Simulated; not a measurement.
# C3H7GeN at 3 levels of theory: results, times and hardware

C3H7GeN (SMILES N=CC=[CH][GeH3]) has 12 atoms, and is taken here as neutral and with spin multiplicity 1. A run at the CCSD(T)/def2-SVP level (123 basis functions) finished in 22 s, on 2 threads of an Intel Xeon at 2.7 GHz. Every run below took under a minute.

Neighbour distances include: Ge–C 1.97 Å, C–N 1.28 Å, C–C 1.35 to 1.47 Å, Ge–H 1.54 Å. Single points, run with an electronic-structure code. Each one ran with 2 threads of an Intel Xeon at 2.7 GHz.

| Method | Basis | Energy (hartree) | Correlation energy (hartree) | Wall time | Notes |
| --- | --- | --- | --- | --- | --- |
| MP2 | def2-TZVPP (270 functions) | −2248.45431 | −0.94566 | 13 s | 13 frozen orbitals |
| CCSD(T) | def2-SVP (123 functions) | −2247.91953 | −0.86981 | 22 s | 13 frozen orbitals |

No cost ratio is given, since the runs differ in settings.

Another geometry was used too. Neighbour distances include: Ge–C 1.95 Å, C–N 1.26 Å, C–C 1.33 to 1.46 Å, Ge–H 1.49 to 1.50 Å. Single point, run with an electronic-structure code. Settings: def2-SVP (123 functions); no search from other starts. r²SCAN-D4 took 1.8 s on 2 threads of an Intel Xeon at 2.7 GHz. Result: energy −2249.72304 hartree.

The CCSD(T)/def2-SVP run was launched with `dft run input.yaml --threads 2 --pin off --max-ram 4350MiB --events-out events.jsonl --progress --plain --runs-dir runs`.

Times are wall-clock times, each measured once on a host shared with other jobs, which makes it rough. The program was a development build of December 2026, and later builds may differ in speed. Unless noted, its times include a search for a lower state from other starts. Results belong to these settings; their convergence is not shown here.
